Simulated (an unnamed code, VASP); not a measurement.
# Zr2Pb3O7 at 2 levels of theory: results, times and hardware

The system is a slab of composition Zr2Pb3O7. A relaxation of the atoms at the r²SCAN level (12 atoms, 6×6×1 k mesh) finished in 1.9 min in the unnamed code, on 4 threads of an Intel Xeon Platinum 8259CL (Cascade Lake).

Starting cell: 12 atoms, edges of 4.159, 4.159 and 22.319 Å, angles of 90°. Relaxation of the atoms, computed with the unnamed code. Further output: fields on a grid. Settings: plane waves to 500 eV with PAW (an earlier set); a 6×6×1 k mesh; no spin polarisation. r²SCAN took 1.9 min on 4 threads of an Intel Xeon Platinum 8259CL (Cascade Lake). Result: gap 2.05 eV.

Another structure of this composition, at the start: 12 atoms, edges of 4.150, 4.150 and 22.300 Å, angles of 90°. Relaxation of the atoms, run with VASP 6.6.1. Settings: plane waves to 520 eV with PAW (O, Pb_d, Zr_sv); a 6×6×1 k mesh; no spin polarisation. PBEsol result: gap 1.67 eV.

The r²SCAN run was launched with `dft run input.yaml --threads 4 --pin off --max-ram 10240MiB --backend cpu --events-out ev --progress --plain --runs-dir out`.

Times are wall-clock times, each measured once on a shared host, where other jobs can slow it. The unnamed code was a development build of December 2026, and later builds may differ in speed. Gaps lie between the cell's highest filled and lowest empty level on the k mesh. Results belong to these settings; their convergence is not shown here.
